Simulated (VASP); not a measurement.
Ir2F3: results and run times by method

The system is a crystal of composition Ir2F3. A run at the r²SCAN level (10 atoms, 8×8×8 k mesh) finished in 41 min in VASP, with 1 MPI rank on an Intel Xeon (Emerald Rapids).

Cell: 10 atoms, space group Pn-3m, edges of 5.220 Å, angles of 90°, 14.23 Å³ per atom. Single points with fields on a grid, computed with VASP 6.6.1. Settings: an 8×8×8 k mesh; no spin polarisation.

Method  Basis                Gap (eV)  Pressure (GPa)  Wall time  Hardware
PBE     PAW (F, Ir), 600 eV  none      −0.1            4.5 min    1 MPI rank, Intel Xeon
r²SCAN  PAW (F, Ir), 660 eV  none      −4.1            41 min     1 MPI rank, Intel Xeon (Emerald Rapids)

No ratio is drawn from the two times, since the runs differ in hardware and settings. The time of r²SCAN includes a first step with PBE, which took 11 min.

Each step of the r²SCAN run was launched with:
    mpirun -np 1 vasp_std > vasp.out

Times are wall-clock times, each measured once on a shared host, where other jobs can slow it. Results belong to these settings; their convergence is not shown here.
